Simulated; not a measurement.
# Au3: results and run times by method

Au3 has 3 atoms, and is taken here with a charge of −1 and with spin multiplicity 3, which need not be its ground state. A run at the PBE0-D4/def2-TZVPD level (129 basis functions) finished in 2.9 s, on 4 threads of an Arm Neoverse V2. Every run below took under ten seconds.

Neighbour distances: Au–Au 2.57 Å. Single points, run with an electronic-structure code. Settings: def2-TZVPD (129 functions); unrestricted; no search from other starts; core potential. Each one ran with 4 threads of an Arm Neoverse V2.
- PBE-D4 (started from an earlier run): 2.2 s; energy −407.43560 hartree
- r²SCAN-D4 (started from an earlier run): 6.0 s; energy −407.47877 hartree
- PBE0-D4: 2.9 s; energy −407.27918 hartree

No ratio to PBE-D4 is drawn for r²SCAN-D4 or PBE0-D4, because of different settings or a start from an earlier run. The highest filled level lies above zero in at least one run, where the extra charge is then held only by the finite basis.

The PBE0-D4 run was launched with `dft run in.yaml --threads 4 --pin off --events-out ev --progress --plain --max-ram 3916MiB`.

Each time is the wall time of a single run on a host shared with other jobs, which makes it rough. The times of the program are those of a development build of December 2026. The results hold for the settings shown, and need not be converged.
